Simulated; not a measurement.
# C20H12ClN4Sc: results and run times by method

C20H12ClN4Sc has 38 atoms, and is taken here as neutral and with spin multiplicity 1. A run at the RPA@PBE/def2-SVP level (445 basis functions) finished in 7.0 s, on one NVIDIA H100 GPU and 2 threads of an AMD EPYC 7R13 (Zen 3), building on an earlier run. Every run below took under ten seconds.

Neighbour distances include: Sc–Cl 2.30 Å, Sc–N 2.18 Å, C–N 1.38 Å, C–C 1.38 to 1.45 Å. Single points, computed with an electronic-structure code. Settings: no search from other starts. Each run used one NVIDIA H100 GPU and 2 threads of an AMD EPYC 7R13 (Zen 3).

| Method | Basis | Energy (hartree) | Correlation energy (hartree) | HOMO–LUMO gap (eV) | Wall time | Notes |
| --- | --- | --- | --- | --- | --- | --- |
| LDA | def2-TZVP (898 functions) | −2197.79442 | – | 2.01 | 4.5 s | density fitting; started from an earlier run |
| PBE-D4 | def2-TZVP (898 functions) | −2208.36194 | – | 2.02 | 4.6 s | density fitting; started from an earlier run |
| r²SCAN | def2-mTZVPP (596 functions) | −2209.25372 | – | – | 4.3 s | density fitting |
| PBE0-D4 | def2-TZVP (898 functions) | −2208.46375 | – | 3.21 | 4.6 s | density fitting; started from an earlier run |
| PBE-QIDH | def2-TZVP (898 functions) | −2208.03550 | – | – | 9.0 s | 34 frozen orbitals; density fitting; started from an earlier run |
| MP2 | def2-SVP (445 functions) | −2204.30454 | −3.62599 | – | 6.0 s | 34 frozen orbitals; started from an earlier run |
| RPA@PBE | def2-SVP (445 functions) | −2205.92385 | −5.46729 | – | 7.0 s | 34 frozen orbitals; started from an earlier run |

No ratio to PBE-D4/def2-TZVP is drawn for the higher levels, because of different settings or a start from an earlier run.

The RPA@PBE/def2-SVP run was launched with `dft run in.yaml --threads 2 --pin off --events-out ev --progress --plain --max-ram 22528MiB --backend cuda --devices 0, --max-vram 18GiB`.

Times are wall-clock times, each measured once on a shared host, where other jobs can slow it. Other jobs may have used the GPU too. The program was a development build of December 2026, and later builds may differ in speed. Results belong to these settings; their convergence is not shown here.
